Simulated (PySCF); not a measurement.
# C3H7OS: results and run times by method

C3H7OS (SMILES COCC[S-]) has 12 atoms, and is taken here with a charge of −1 and with spin multiplicity 1. An NMR calculation at the PBE0/pcSseg-1 level (127 basis functions) needed 23 s in PySCF, on 1 thread of an Intel Xeon Platinum 8259CL (Cascade Lake). Every run below took under a minute.

Neighbour distances: C–S 1.81 Å, C–O 1.41 to 1.42 Å, C–C 1.53 Å, C–H 1.09 to 1.10 Å. NMR calculations, run with PySCF 2.14.0 (with in-house routines). Settings: pcSseg-1 (127 functions); density fitting. Each one ran with 1 thread of an Intel Xeon Platinum 8259CL (Cascade Lake).
- LC-ωPBE: 29 s; mean C shielding 131.0 ppm, mean H shielding 28.00 ppm, HOMO–LUMO gap 10.11 eV
- PBE0 (also field gradients and fields on a grid): 23 s; mean C shielding 123.5 ppm, mean H shielding 27.66 ppm, HOMO–LUMO gap 5.34 eV

No cost ratio is given, since the runs differ in settings.

Each time is the wall time of a single run on a shared host, where other jobs can slow it. Results belong to these settings; their convergence is not shown here.
